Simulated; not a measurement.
# C3H11BO: results and run times by method

C3H11BO has 16 atoms, and is taken here with a charge of +1 and with spin multiplicity 2. A run at the PBE0/def2-SVPD level (191 basis functions) needed 26 s, on 2 threads of an Arm Neoverse V2. Every run below took under a minute.

Neighbour distances include: C–O 1.42 Å, B–O 1.71 Å, B–C 1.60 to 1.61 Å, O–H 0.97 Å. Single point, computed with an electronic-structure code. Settings: def2-SVPD (191 functions); unrestricted. PBE0 took 26 s on 2 threads of an Arm Neoverse V2. Result: energy −220.23097 hartree.

Another geometry was used too. Neighbour distances include: C–O 1.43 Å, B–O 1.71 Å, B–C 1.60 Å, O–H 0.96 Å. Single point, computed with an electronic-structure code. Settings: 6-31G (67 functions); unrestricted. LDA took 1.5 s on 4 threads of an AMD EPYC 7B13 (Zen 3). Result: energy −218.59354 hartree.

The PBE0/def2-SVPD run was launched with `dft run input.yaml --threads 2 --pin off --max-ram 5220MiB --events-out events.jsonl --progress --plain --runs-dir runs`.

Each time is the wall time of a single run on a host shared with other jobs, which makes it rough. The program was a development build of December 2026, and later builds may differ in speed. Unless noted, its times include a search for a lower state from other starts. Results belong to these settings; their convergence is not shown here.
